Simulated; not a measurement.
# What HF and r²SCAN cost for C2H8Si2

C2H8Si2 (SMILES CC(=[SiH2])[SiH3]) has 12 atoms, and is taken here as neutral and with spin multiplicity 1. A run at the r²SCAN-D4/def2-SVP level (104 basis functions) finished in 3.3 s, on 2 threads of an Intel Xeon at 2.5 GHz (Skylake/Cascade Lake). Every run below took under ten seconds.

Neighbour distances: Si–C 1.77 to 1.87 Å, C–C 1.52 Å, Si–H 1.46 to 1.47 Å, C–H 1.09 Å. Single points, computed with an electronic-structure code. Each run used 2 threads of an Intel Xeon at 2.5 GHz (Skylake/Cascade Lake).

| Method | Basis | Energy (hartree) | Wall time | Notes |
| --- | --- | --- | --- | --- |
| r²SCAN-D4 | def2-SVP (104 functions) | −659.60181 | 3.3 s | no search from other starts |
| HF | STO-3G (36 functions) | −650.57832 | 0.45 s |  |

No ratio is drawn from the two times, since the runs differ in settings.

The r²SCAN-D4/def2-SVP run was launched with `dft run input.yaml --threads 2 --pin off --max-ram 4350MiB --events-out events.jsonl --progress --plain --runs-dir runs`.

Each time is the wall time of a single run on a host shared with other jobs, which makes it rough. The times of the program are those of a development build of December 2026. Unless noted, its times include a search for a lower state from other starts. The results hold for the settings shown, and need not be converged.
